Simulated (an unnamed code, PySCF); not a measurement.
What PBE and CCSD(T) cost for AlNH6

AlNH6 has 8 atoms, and is taken here with a charge of −1 and with spin multiplicity 2.

Neighbour distances: Al–N 2.06 Å, Al–H 1.60 Å, N–H 1.01 Å. Single points, run with the unnamed code. Settings: aug-cc-pVDZ (104 functions); unrestricted. Each run used 1 thread of an Arm Neoverse V2.

Method   Energy (hartree)  Correlation energy (hartree)  Wall time  Notes
BLYP     −300.76317        –                             23 s
PBE      −300.57921        –                             19 s
r²SCAN   −300.73513        –                             38 s
HF       −299.86258        –                             13 s
B3LYP    −300.83263        –                             27 s
BHLYP    −300.76132        –                             28 s
PBE0     −300.61429        –                             35 s
MP2      −300.15614        −0.29357                      9.0 s      6 frozen orbitals
CCSD(T)  −300.20501        −0.34244                      71 s       6 frozen orbitals

No ratio to PBE is drawn for the higher levels, because of different settings or searches for a lower state. The highest filled level lies above zero in at least one run, where the extra charge is then held only by the finite basis. MP2 gives 86 % of the correlation energy of CCSD(T).

Another geometry was used too. Neighbour distances: Al–N 2.08 Å, Al–H 1.61 Å, N–H 1.02 Å. Single points, computed with PySCF 2.14.0 (with in-house routines). Settings: ma-def2-TZVP (112 functions); unrestricted. Each one ran with 1 thread of an Arm Neoverse V1.

Method            Energy (hartree)  Correlation energy (hartree)  Notes
HF                −299.88249        –                             density fitting
CAM-B3LYP-D3(BJ)  −300.80612        –                             density fitting
MP2               −300.20890        −0.32644                      6 frozen orbitals
CCSD(T)           −300.25731        −0.37485                      6 frozen orbitals

The highest filled level lies above zero in at least one run, where the extra charge is then held only by the finite basis. MP2 gives 87 % of the correlation energy of CCSD(T).

The CCSD(T)/aug-cc-pVDZ run was launched with:
    dft run molecule.yaml --threads 1 --pin off --max-ram 2610MiB --events-out events.jsonl --progress --plain --runs-dir runs

Times are wall-clock times, each measured once on a host shared with other jobs, which makes it rough. The times of the unnamed code are those of a development build of December 2026. Unless noted, its times include a search for a lower state from other starts. Results belong to these settings; their convergence is not shown here.
